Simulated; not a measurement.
Timings for GaSi2H4ClF: HF and r²SCAN

GaSi2H4ClF has 9 atoms, and is taken here with a charge of +1 and with spin multiplicity 1. A run at the r²SCAN-D4/def2-SVP level (120 basis functions) took 1.9 s, on 2 threads of an Intel Xeon Platinum 8375C (Ice Lake). Every run below took under ten seconds.

Neighbour distances include: Ga–Cl 2.52 Å, Ga–Si 2.49 to 2.69 Å, Ga–F 1.80 Å, Si–Cl 2.16 Å. Single points, computed with an electronic-structure code. Hardware for each run: 2 threads of an Intel Xeon Platinum 8375C (Ice Lake).

Method     Basis                     Energy (hartree)  HOMO–LUMO gap (eV)  Wall time  Notes
r²SCAN-D4  def2-SVP (120 functions)  −3065.26521       2.86                1.9 s      no search from other starts
HF         STO-3G (54 functions)     −3026.86325       –                   0.54 s

No ratio is drawn from the two times, since the runs differ in settings.

The r²SCAN-D4/def2-SVP run was launched with:
    dft run input.yaml --threads 2 --pin off --max-ram 4350MiB --events-out events.jsonl --progress --plain --runs-dir runs

Each time is the wall time of a single run on a host shared with other jobs, which makes it rough. The times of the program are those of a development build of December 2026. Unless noted, its times include a search for a lower state from other starts. Results belong to these settings; their convergence is not shown here.
